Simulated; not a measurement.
How long does r²SCAN take for N2H8O?

The system is a periodic cell of composition N2H8O. A run at the r²SCAN level (44 atoms, 6×3×3 k mesh) needed 3.3 min, on 1 thread of an Intel Xeon Platinum 8259CL (Cascade Lake). Every run below took under five minutes.

Cell: 44 atoms, space group Pc, edges of 4.429, 9.056 and 10.732 Å, angles of 90°, 110.7° and 90°, 9.15 Å³ per atom. Single points with forces, stress, populations and field gradients, computed with an electronic-structure code. Settings: a 6×3×3 k mesh; no spin polarisation. Hardware for each run: 1 thread of an Intel Xeon Platinum 8259CL (Cascade Lake).

Method  Basis        Gap (eV)  Pressure (GPa)  Largest force (eV/Å)  Wall time  Notes
PBE     PAW, 420 eV  3.91      −0.1            0.193                 85 s
r²SCAN  PAW, 500 eV  4.44      −2.4            0.632                 3.3 min    also fields on a grid

No ratio is drawn from the two times, since the runs differ in settings.

The r²SCAN run was launched with:
    dft run input.yaml --threads 1 --pin off --max-ram 2560MiB --backend cpu --events-out ev --progress --plain --runs-dir out

Each time is the wall time of a single run on a host shared with other jobs, which makes it rough. The program was a development build of December 2026, and later builds may differ in speed. Gaps are read on the k mesh, which can miss the band edges. Results belong to these settings; their convergence is not shown here.
